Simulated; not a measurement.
# The cost of calculations on La17O24

The system is a supercell of composition La17O24. A run at the HSE06 level (41 atoms, 1×1×1 shifted k mesh) finished in 4.0 min, on 8 threads of an AMD EPYC 7R13 (Zen 3), building on an earlier run. Every run below took under five minutes.

Cell: 41 atoms, edges of 7.881, 7.881 and 12.376 Å, angles of 90°, 90° and 120°, 16.24 Å³ per atom. Single points with forces, run with an electronic-structure code. Settings: a 1×1×1 shifted k mesh; spin-polarised; total moment held. Each run used 8 threads of an AMD EPYC 7R13 (Zen 3).

| Method | Basis | Gap (eV) | Largest force (eV/Å) | Net moment (μB) | Wall time | Notes |
| --- | --- | --- | --- | --- | --- | --- |
| PBE | PAW (an earlier set), 550 eV | 0.44 | 0.015 | 1.00 | 26 s |  |
| r²SCAN | PAW (an earlier set), 500 eV | 0.70 | 0.098 | 1.00 | 26 s |  |
| HSE06 | PAW (an earlier set), 420 eV | 1.15 | 0.259 | 1.00 | 4.0 min | started from an earlier run; also populations, field gradients and analysis of states |

No ratio to PBE is drawn for r²SCAN or HSE06, since the runs differ in settings. At one k point in this cell, the results of HSE06 may be off.

The HSE06 run was launched with `dft run input.yaml --threads 8 --pin off --max-ram 19783MiB --backend cpu --events-out ev --progress --plain --runs-dir out`.

Each time is the wall time of a single run on a shared host, where other jobs can slow it. The times of the program are those of a development build of December 2026. With spin, its times can include a search for a lower state. Gaps lie between the cell's highest filled and lowest empty level on the k mesh. The 1×1×1 mesh is coarse, and a denser one would cost more. Results belong to these settings; their convergence is not shown here.
